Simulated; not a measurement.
Timings for C3H9GaO: HF and r²SCAN

C3H9GaO (SMILES CC1[CH2][GaH2-][OH+]1) has 14 atoms, and is taken here as neutral and with spin multiplicity 1. A run at the r²SCAN-D4/def2-SVP level (133 basis functions) finished in 1.3 s, on 2 threads of an Intel Xeon 6975P-C (Granite Rapids).

Neighbour distances include: Ga–O 2.15 Å, Ga–C 2.04 Å, C–O 1.45 Å, C–C 1.52 to 1.53 Å. Single points, run with an electronic-structure code. Hardware for each run: 2 threads of an Intel Xeon 6975P-C (Granite Rapids).

Method     Basis                     Energy (hartree)  Wall time  Notes
r²SCAN-D4  def2-SVP (133 functions)  −2119.28588       1.3 s      no search from other starts
HF         STO-3G (47 functions)     −2092.18818       0.22 s

No ratio is drawn from the two times, since the runs differ in settings.

The r²SCAN-D4/def2-SVP run was launched with:
    dft run input.yaml --threads 2 --pin off --max-ram 4350MiB --events-out events.jsonl --progress --plain --runs-dir runs

Times are wall-clock times, each measured once on a host shared with other jobs, which makes it rough. The times of the program are those of a development build of December 2026. Unless noted, its times include a search for a lower state from other starts. The results hold for the settings shown, and need not be converged.
